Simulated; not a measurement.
# Zn64Se63S: results and run times by method

The system is a supercell of composition Zn64Se63S with a charge of −1 per cell. A run at the HSE06 level (128 atoms, 1×1×1 k mesh) needed 3.9 min, on one NVIDIA H100 GPU and 4 threads of an AMD EPYC 7R13 (Zen 3), building on an earlier run.

Cell: 128 atoms, edges of 16.023 Å, angles of 60°, 22.72 Å³ per atom. Single points with forces, computed with an electronic-structure code. Settings: spin-polarised; total moment held. Hardware for each run: one NVIDIA H100 GPU and 4 threads of an AMD EPYC 7R13 (Zen 3).
- PBE (plane waves to 420 eV with PAW (an earlier set); 1×1×1 mesh; started from an earlier run): 11 s; gap 0.02 eV, largest force 0.032 eV/Å, net moment 1.00 μB
- r²SCAN (plane waves to 500 eV with PAW (an earlier set); 1×1×1 shifted mesh): 24 s; gap 0.02 eV, largest force 0.018 eV/Å, net moment 1.00 μB
- HSE06 (plane waves to 420 eV with PAW (an earlier set); 1×1×1 mesh; started from an earlier run; also populations, field gradients and analysis of states): 3.9 min; largest force 0.024 eV/Å

No ratio to PBE is drawn for r²SCAN or HSE06, since the runs differ in settings. At one k point in this cell, the results of HSE06 may be off.

Each time is the wall time of a single run on a host shared with other jobs, which makes it rough. Other jobs may have used the GPU too. The program was a development build of December 2026, and later builds may differ in speed. With spin, its times can include a search for a lower state. Gaps lie between the cell's highest filled and lowest empty level on the k mesh. The results hold for the settings shown, and need not be converged.
